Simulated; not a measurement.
# The cost of calculations on GaSiH3Cl

GaSiH3Cl (SMILES Cl[SiH-][GaH2]) has 6 atoms, and is taken here with a charge of −1 and with spin multiplicity 1. A run at the CCSD(T)/def2-SVPD level (113 basis functions) finished in 5.4 s, on 2 threads of an Intel Xeon 6975P-C (Granite Rapids). Every run below took under ten seconds.

Neighbour distances: Ga–Si 2.37 Å, Si–Cl 2.24 Å, Ga–H 1.61 to 1.62 Å, Si–H 1.53 Å. Single points, computed with an electronic-structure code. Each one ran with 2 threads of an Intel Xeon 6975P-C (Granite Rapids).

| Method | Basis | Energy (hartree) | Correlation energy (hartree) | HOMO–LUMO gap (eV) | Wall time | Notes |
| --- | --- | --- | --- | --- | --- | --- |
| PBE0 | def2-TZVPD (170 functions) | −2675.90876 | – | 3.37 | 2.5 s | also forces |
| MP2 | def2-TZVPPD (204 functions) | −2674.04708 | −0.56062 | – | 2.9 s | 19 frozen orbitals |
| CCSD(T) | def2-SVPD (113 functions) | −2673.52021 | −0.53093 | – | 5.4 s | 19 frozen orbitals |

No ratio to PBE0/def2-TZVPD is drawn for MP2/def2-TZVPPD or CCSD(T)/def2-SVPD, since the runs differ in settings.

The CCSD(T)/def2-SVPD run was launched with `dft run input.yaml --threads 2 --pin off --max-ram 4350MiB --events-out events.jsonl --progress --plain --runs-dir runs`.

Times are wall-clock times, each measured once on a host shared with other jobs, which makes it rough. The program was a development build of December 2026, and later builds may differ in speed. Unless noted, its times include a search for a lower state from other starts. Results belong to these settings; their convergence is not shown here.
